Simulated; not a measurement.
# What HF and r²SCAN cost for C4H7GaS

C4H7GaS has 13 atoms, and is taken here as neutral and with spin multiplicity 1. A run at the r²SCAN-D4/def2-SVP level (141 basis functions) needed 6.6 s, on 2 threads of an AMD EPYC (Zen 3). Every run below took under ten seconds.

Neighbour distances include: Ga–S 2.54 Å, Ga–C 2.01 to 2.05 Å, C–S 1.92 Å, C–C 1.20 to 1.42 Å. Single points, run with an electronic-structure code. Hardware for each run: 2 threads of an AMD EPYC (Zen 3).

| Method | Basis | Energy (hartree) | HOMO–LUMO gap (eV) | Wall time | Notes |
| --- | --- | --- | --- | --- | --- |
| r²SCAN-D4 | def2-SVP (141 functions) | −2478.98305 | 4.65 | 6.6 s | no search from other starts |
| HF | STO-3G (54 functions) | −2447.64854 | – | 1.1 s |  |

No ratio is drawn from the two times, since the runs differ in settings.

The r²SCAN-D4/def2-SVP run was launched with `dft run input.yaml --threads 2 --pin off --max-ram 5220MiB --events-out events.jsonl --progress --plain --runs-dir runs`.

Each time is the wall time of a single run on a shared host, where other jobs can slow it. The program was a development build of December 2026, and later builds may differ in speed. Unless noted, its times include a search for a lower state from other starts. The results hold for the settings shown, and need not be converged.
